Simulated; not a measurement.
# The cost of calculations on ScHOF2

ScHOF2 (SMILES [OH][Sc]([F])[F]) has 5 atoms, and is taken here as neutral and with spin multiplicity 3, which need not be its ground state. A run at the CCSD(T)/def2-SVP level (78 basis functions) finished in 1.7 min, on 1 thread of an Arm Neoverse V1. Every run below took under five minutes.

Neighbour distances: Sc–F 1.85 Å, Sc–O 1.85 Å, O–H 0.95 Å. Single points, computed with an electronic-structure code. Settings: def2-SVP (78 functions); unrestricted. Each run used 1 thread of an Arm Neoverse V1.

| Method | Energy (hartree) | Correlation energy (hartree) | Wall time | Notes |
| --- | --- | --- | --- | --- |
| BLYP | −1035.94690 | – | 33 s |  |
| PBE | −1035.46461 | – | 36 s |  |
| r²SCAN | −1035.79695 | – | 79 s |  |
| HF | −1033.82885 | – | 16 s |  |
| B3LYP | −1035.95303 | – | 47 s |  |
| PBE0 | −1035.47193 | – | 38 s |  |
| ωB97M-V | −1035.80146 | – | 4.7 min |  |
| MP2 | −1034.55384 | −0.72499 | 15 s | 8 frozen orbitals |
| CCSD(T) | −1034.59981 | −0.77096 | 1.7 min | 8 frozen orbitals |

No ratio to PBE is drawn for the higher levels, because of different settings or searches for a lower state. MP2 gives 94 % of the correlation energy of CCSD(T).

The CCSD(T) run was launched with `dft run molecule.yaml --threads 1 --pin off --max-ram 2610MiB --events-out events.jsonl --progress --plain --runs-dir runs`.

Each time is the wall time of a single run on a host shared with other jobs, which makes it rough. The times of the program are those of a development build of December 2026. Unless noted, its times include a search for a lower state from other starts. The results hold for the settings shown, and need not be converged.
